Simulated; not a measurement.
# What r²SCAN and CCSD(T) cost for C5H9F2

C5H9F2 (SMILES C[C+](C)C(C)(F)F) has 16 atoms, and is taken here with a charge of +1 and with spin multiplicity 1. A run at the CCSD(T)/def2-SVP level (143 basis functions) took 33 s, on 4 threads of an Arm Neoverse V1.

Neighbour distances: C–F 1.35 Å, C–C 1.44 to 1.52 Å, C–H 1.10 to 1.12 Å. Single points, run with an electronic-structure code. Each one ran with 4 threads of an Arm Neoverse V1.

| Method | Basis | Energy (hartree) | Correlation energy (hartree) | Wall time | Notes |
| --- | --- | --- | --- | --- | --- |
| MP2 | def2-TZVPP (343 functions) | −394.64497 | −1.31375 | 8.7 s | 7 frozen orbitals |
| CCSD(T) | def2-SVP (143 functions) | −394.00278 | −1.13695 | 33 s | 7 frozen orbitals |

No ratio is drawn from the two times, since the runs differ in settings.

Another geometry was used too. Neighbour distances: C–F 1.35 Å, C–C 1.43 to 1.53 Å, C–H 1.09 to 1.11 Å. Single point, computed with an electronic-structure code. Settings: def2-SVP (143 functions); no search from other starts. r²SCAN-D4 took 2.0 s on 4 threads of an Arm Neoverse V1. Result: energy −394.82268 hartree.

The CCSD(T)/def2-SVP run was launched with `dft run input.yaml --threads 4 --pin off --max-ram 7830MiB --events-out events.jsonl --progress --plain --runs-dir runs`.

Each time is the wall time of a single run on a host shared with other jobs, which makes it rough. The program was a development build of December 2026, and later builds may differ in speed. Unless noted, its times include a search for a lower state from other starts. The results hold for the settings shown, and need not be converged.
